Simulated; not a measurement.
# How long does r²SCAN take for C4H6BNO2?

C4H6BNO2 (SMILES CC1(C#N)COBO1) has 14 atoms, and is taken here as neutral and with spin multiplicity 1. A run at the r²SCAN-D4/def2-SVP level (142 basis functions) finished in 2.0 s, on 4 threads of an Arm Neoverse V1. Every run below took under ten seconds.

Neighbour distances include: C–O 1.41 to 1.42 Å, C–N 1.14 Å, B–O 1.36 Å, C–C 1.46 to 1.56 Å. Single points, run with an electronic-structure code. Each run used 4 threads of an Arm Neoverse V1.
- r²SCAN-D4 (def2-SVP, 142 functions; no search from other starts): 2.0 s; energy −385.64398 hartree
- HF (STO-3G, 46 functions): 0.20 s; energy −379.03222 hartree

No cost ratio is given, since the runs differ in settings.

The r²SCAN-D4/def2-SVP run was launched with `dft run input.yaml --threads 4 --pin off --max-ram 7830MiB --events-out events.jsonl --progress --plain --runs-dir runs`.

Times are wall-clock times, each measured once on a shared host, where other jobs can slow it. The program was a development build of December 2026, and later builds may differ in speed. Unless noted, its times include a search for a lower state from other starts. Results belong to these settings; their convergence is not shown here.
